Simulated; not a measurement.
# What B3LYP and PBE0 cost for GeH3OClF2

GeH3OClF2 has 8 atoms, and is taken here as neutral and with spin multiplicity 1. A geometry optimisation at the PBE0-D4/def2-SVP level (107 basis functions) took 37 s, on 2 threads of an Intel Xeon 6975P-C (Granite Rapids). Every run below took under a minute.

Neighbour distances at the start include: Ge–F 1.71 to 1.72 Å, Ge–O 1.77 Å, Ge–H 1.52 Å, Cl–H 1.33 Å. No bond of normal length joins GeH2OF2 and HCl, which come within 2.21 Å. Geometry optimisation, run with an electronic-structure code. Settings: def2-SVP (107 functions). PBE0-D4 took 37 s on 2 threads of an Intel Xeon 6975P-C (Granite Rapids). Result: energy −2812.71836 hartree, dipole 1.65 D.

Neighbour distances at the start include: Ge–F 1.72 to 1.73 Å, Ge–O 1.75 Å, Ge–H 1.54 Å, Cl–H 1.33 Å. No bond of normal length joins GeH2OF2 and HCl, which come within 1.87 Å. Geometry optimisation, computed with an electronic-structure code. Settings: def2-SVP (107 functions). B3LYP took 47 s on 2 threads of an AMD EPYC 9R45 (Zen 5). Result: energy −2813.45120 hartree, dipole 2.17 D.

The PBE0-D4 run was launched with `dft run input.yaml --threads 2 --pin off --max-ram 3072MiB --backend cpu --events-out ev --progress --plain --runs-dir out`.

Each time is the wall time of a single run on a host shared with other jobs, which makes it rough. The times of the program are those of a development build of December 2026. Unless noted, its times include a search for a lower state from other starts. Results belong to these settings; their convergence is not shown here.
